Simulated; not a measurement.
# In2SbCl3: results and run times by method

In2SbCl3 has 6 atoms, and is taken here as neutral and with spin multiplicity 1. A run at the CCSD(T)/def2-SVP level (132 basis functions) needed 15 s, on 4 threads of an Intel Xeon Platinum 8559C (Emerald Rapids), building on an earlier run.

Neighbour distances: In–Sb 2.71 Å, Sb–Cl 2.56 Å, In–Cl 2.38 to 2.79 Å. Single points, run with an electronic-structure code. Settings: no search from other starts; core potential; started from an earlier run. Hardware for each run: 4 threads of an Intel Xeon Platinum 8559C (Emerald Rapids).
- PBE-D4 (def2-TZVP, 261 functions; also forces): 2.8 s; energy −2000.85228 hartree, HOMO–LUMO gap 1.22 eV, dipole 4.80 D
- B97M-V (def2-TZVP, 261 functions): 7.5 s; energy −2001.03689 hartree, HOMO–LUMO gap 1.60 eV
- r²SCAN-D4 (def2-TZVP, 261 functions): 4.3 s; energy −2001.54316 hartree, HOMO–LUMO gap 1.55 eV
- BHLYP-D4 (def2-TZVP, 261 functions): 5.5 s; energy −2001.19366 hartree, HOMO–LUMO gap 4.43 eV
- PBE0-D4 (def2-TZVP, 261 functions): 6.5 s; energy −2000.95831 hartree, HOMO–LUMO gap 2.84 eV
- CCSD(T) (def2-SVP, 132 functions; 27 frozen orbitals): 15 s; energy −1996.68261 hartree, correlation energy −0.71717 hartree

No ratio to PBE-D4/def2-TZVP is drawn for the higher levels, since the runs differ in settings.

The CCSD(T)/def2-SVP run was launched with `dft run in.yaml --threads 4 --pin off --events-out ev --progress --plain --max-ram 4787MiB`.

Each time is the wall time of a single run on a host shared with other jobs, which makes it rough. The times of the program are those of a development build of December 2026. The results hold for the settings shown, and need not be converged.
